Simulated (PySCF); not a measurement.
# What BLYP and HSE06 cost for C5H11NO

C5H11NO (SMILES CCN(C=O)CC) has 18 atoms, and is taken here as neutral and with spin multiplicity 1. An NMR calculation at the HSE06/pcSseg-1 level (174 basis functions) needed 36 s in PySCF, on 1 thread of an Arm Neoverse V2. Every run below took under a minute.

Neighbour distances: C–O 1.21 Å, C–N 1.34 to 1.45 Å, C–C 1.53 Å, C–H 1.09 to 1.11 Å. NMR calculations, computed with PySCF 2.14.0 (with in-house routines). Settings: density fitting. Hardware for each run: 1 thread of an Arm Neoverse V2.

| Method | Basis | Mean C shielding (ppm) | Mean H shielding (ppm) | HOMO–LUMO gap (eV) | Wall time | Notes |
| --- | --- | --- | --- | --- | --- | --- |
| BLYP | 6-31G (85 functions) | 141.9 | 30.37 | 5.38 | 17 s | also fields on a grid |
| HSE06 | pcSseg-1 (174 functions) | 130.9 | 29.20 | 7.03 | 36 s |  |
| PBE0 | pcSseg-1 (174 functions) | 131.7 | 29.19 | 7.81 | 18 s | also field gradients |

No ratio to BLYP/6-31G is drawn for HSE06/pcSseg-1 or PBE0/pcSseg-1, since the runs differ in settings.

Each time is the wall time of a single run on a shared host, where other jobs can slow it. Results belong to these settings; their convergence is not shown here.
